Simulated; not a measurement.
# The cost of calculations on Hf2Ni

The system is a crystal of composition Hf2Ni. A relaxation of cell and atoms at the r²SCAN level (6 atoms, 10×10×10 k mesh) took 8.8 min, on 1 thread of an Arm Neoverse V2.

Starting cell: 6 atoms, space group I4/mcm, edges of 5.235 Å, angles of 104.6°, 104.6° and 119.8°, 17.95 Å³ per atom. Relaxations of cell and atoms, run with an electronic-structure code. Settings: a 10×10×10 k mesh; no spin polarisation.
- PBE (plane waves to 420 eV with PAW): 13 min on 1 thread of an Intel Xeon at 2.5 GHz (Skylake/Cascade Lake); relaxed volume 18.04 Å³/atom, no gap
- PBEsol (plane waves to 420 eV with PAW): 8.0 min on 1 thread of an Arm Neoverse V1; relaxed volume 17.27 Å³/atom, no gap
- r²SCAN (plane waves to 500 eV with PAW; also fields on a grid): 8.8 min on 1 thread of an Arm Neoverse V2; relaxed volume 17.72 Å³/atom, no gap

No ratio to PBE is drawn for r²SCAN, since the runs differ in hardware and settings.

The r²SCAN run was launched with `dft run input.yaml --threads 1 --pin off --max-ram 2560MiB --backend cpu --events-out ev --progress --plain --runs-dir out`.

Times are wall-clock times, each measured once on a host shared with other jobs, which makes it rough. The times of the program are those of a development build of December 2026. The results hold for the settings shown, and need not be converged.
